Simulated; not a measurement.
# The cost of calculations on C4H6BClSi

C4H6BClSi (SMILES BC1=CC=C[SiH]1Cl) has 13 atoms, and is taken here as neutral and with spin multiplicity 1. A run at the CCSD(T)/def2-SVP level (136 basis functions) finished in 57 s, on 2 threads of an Intel Xeon at 2.5 GHz (Skylake/Cascade Lake).

Neighbour distances include: Si–Cl 2.08 Å, Si–C 1.87 to 1.88 Å, C–C 1.36 to 1.48 Å, B–C 1.53 Å. Single points, run with an electronic-structure code. Each one ran with 2 threads of an Intel Xeon at 2.5 GHz (Skylake/Cascade Lake).
- MP2 (def2-TZVPP, 323 functions; 15 frozen orbitals): 39 s; energy −929.20793 hartree, correlation energy −1.02406 hartree
- CCSD(T) (def2-SVP, 136 functions; 15 frozen orbitals): 57 s; energy −928.64201 hartree, correlation energy −0.91645 hartree

No ratio is drawn from the two times, since the runs differ in settings.

Another geometry was used too. Neighbour distances include: Si–Cl 2.02 Å, Si–C 1.89 to 1.90 Å, C–C 1.34 to 1.45 Å, B–C 1.53 Å. Single point, run with an electronic-structure code. Settings: def2-SVP (136 functions); no search from other starts. r²SCAN-D4 took 8.4 s on 2 threads of an Intel Xeon at 2.5 GHz (Skylake/Cascade Lake). Result: energy −930.03838 hartree, HOMO–LUMO gap 3.01 eV.

The CCSD(T)/def2-SVP run was launched with `dft run input.yaml --threads 2 --pin off --max-ram 5220MiB --events-out events.jsonl --progress --plain --runs-dir runs`.

Each time is the wall time of a single run on a shared host, where other jobs can slow it. The times of the program are those of a development build of December 2026. Unless noted, its times include a search for a lower state from other starts. Results belong to these settings; their convergence is not shown here.
